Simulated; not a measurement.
# C24H14O6S2: results and run times by method

C24H14O6S2 has 46 atoms, and is taken here with a charge of +1 and with spin multiplicity 2. A run at the PBE0-D4/def2-TZVP level (1088 basis functions) needed 15 s, on one NVIDIA H100 GPU and 2 threads of an AMD EPYC 7R13 (Zen 3). Every run below took under a minute.

Neighbour distances include: C–S 1.76 Å, C–O 1.36 to 1.38 Å, C–C 1.38 to 1.44 Å, S–H 1.36 Å. Single points, computed with an electronic-structure code. Settings: def2-TZVP (1088 functions); unrestricted; no search from other starts; density fitting. Each one ran with one NVIDIA H100 GPU and 2 threads of an AMD EPYC 7R13 (Zen 3).

| Method | Energy (hartree) | Wall time | Notes |
| --- | --- | --- | --- |
| PBE-D4 | −2169.08665 | 15 s | started from an earlier run |
| PBE0-D4 | −2169.15582 | 15 s |  |

No ratio is drawn from the two times, since the runs differ in settings.

The PBE0-D4 run was launched with `dft run in.yaml --threads 2 --pin off --events-out ev --progress --plain --max-ram 20480MiB --backend cuda --devices 0, --max-vram 18GiB`.

Times are wall-clock times, each measured once on a shared host, where other jobs can slow it. Other jobs may have used the GPU too. The times of the program are those of a development build of December 2026. Results belong to these settings; their convergence is not shown here.
